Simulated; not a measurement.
# CH4BeGe: results and run times by method

CH4BeGe (SMILES [BeH][Ge][CH3]) has 7 atoms, and is taken here as neutral and with spin multiplicity 3, which need not be its ground state. A run at the CCSD(T)/def2-TZVPP level (154 basis functions) took 2.0 min, on 2 threads of an Arm Neoverse V1. Every run below took under five minutes.

Neighbour distances: Ge–C 2.03 Å, Be–Ge 2.12 Å, C–H 1.09 Å, Be–H 1.29 Å. Single points, run with an electronic-structure code. Settings: unrestricted. Hardware for each run: 2 threads of an Arm Neoverse V1.
- r²SCAN-D4 (def2-SVP, 75 functions; no search from other starts): 2.1 s; energy −2131.83495 hartree
- HF (STO-3G, 32 functions): 0.18 s; energy −2105.87200 hartree

No ratio is drawn from the two times, since the runs differ in settings.

Another geometry was used too. Neighbour distances: Ge–C 1.96 Å, Be–Ge 2.12 Å, C–H 1.09 Å, Be–H 1.34 Å. Single point, computed with an electronic-structure code. Settings: def2-TZVPP (154 functions); unrestricted. CCSD(T) (10 frozen orbitals) took 2.0 min on 2 threads of an Arm Neoverse V1. Result: energy −2130.68587 hartree, correlation energy −0.51277 hartree.

The CCSD(T)/def2-TZVPP run was launched with `dft run input.yaml --threads 2 --pin off --max-ram 4350MiB --events-out events.jsonl --progress --plain --runs-dir runs`.

Times are wall-clock times, each measured once on a shared host, where other jobs can slow it. The program was a development build of December 2026, and later builds may differ in speed. Unless noted, its times include a search for a lower state from other starts. The results hold for the settings shown, and need not be converged.
